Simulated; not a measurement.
# C2H5NSSn: results and run times by method

C2H5NSSn has 10 atoms, and is taken here with a charge of +1 and with spin multiplicity 2. A run at the B97M-V/def2-TZVP level (210 basis functions) needed 35 s, on 4 threads of an Arm Neoverse V2. Every run below took under a minute.

Neighbour distances include: Sn–N 2.26 Å, Sn–C 2.22 Å, C–S 1.62 Å, C–N 1.26 Å. Single points, computed with an electronic-structure code. Settings: core potential. Each run used 4 threads of an Arm Neoverse V2.

| Method | Basis | Energy (hartree) | Wall time | Notes |
| --- | --- | --- | --- | --- |
| PBEsol-D4 | def2-mTZVP (130 functions) | −744.42482 | 7.5 s | restricted open-shell; also forces |
| wPBEh | def2-SVP (111 functions) | −745.63881 | 5.0 s | unrestricted |

No cost ratio is given, since the runs differ in settings.

Another geometry was used too. Neighbour distances include: Sn–N 2.15 Å, Sn–C 2.31 Å, C–S 1.66 Å, C–N 1.45 Å. No bond of normal length joins C2H4NSSn and H, which come within 1.29 Å. The geometry need not be a minimum. Single point with forces, computed with an electronic-structure code. Settings: def2-TZVP (210 functions); unrestricted; core potential. B97M-V took 35 s on 4 threads of an Arm Neoverse V2. Result: energy −745.93045 hartree.

The B97M-V/def2-TZVP run was launched with `dft run in.yaml --threads 4 --pin off --events-out ev --progress --plain --max-ram 10444MiB`.

Times are wall-clock times, each measured once on a shared host, where other jobs can slow it. The program was a development build of December 2026, and later builds may differ in speed. Unless noted, its times include a search for a lower state from other starts. Results belong to these settings; their convergence is not shown here.
